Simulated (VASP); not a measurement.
Hg3P3Te: results and run times by method

The system is a crystal of composition Hg3P3Te. A run at the r²SCAN level (7 atoms, 6×6×4 k mesh) needed 8.3 min in VASP, with 1 MPI rank on an Intel Xeon (Emerald Rapids).

Cell: 7 atoms, space group P3m1, edges of 5.735, 5.735 and 7.235 Å, angles of 90°, 90° and 120°, 29.44 Å³ per atom. Single points with forces and stress, computed with VASP 6.6.1. Settings: a 6×6×4 k mesh; no spin polarisation.

Method  Basis                    Gap (eV)  Pressure (GPa)  Largest force (eV/Å)  Wall time  Hardware                                 Notes
PBE     PAW (Hg, P, Te), 500 eV  none      0.1             0.097                 2.5 min    1 MPI rank, Intel Xeon                   also fields on a grid
r²SCAN  PAW (Hg, P, Te), 550 eV  none      −1.3            0.555                 8.3 min    1 MPI rank, Intel Xeon (Emerald Rapids)

No cost ratio is given, since the runs differ in hardware and settings. The time of r²SCAN includes a first step with PBE, which took 2.6 min.

Each step of the r²SCAN run was launched with:
    mpirun -np 1 vasp_std > vasp.out

Each time is the wall time of a single run on a host shared with other jobs, which makes it rough. The results hold for the settings shown, and need not be converged.
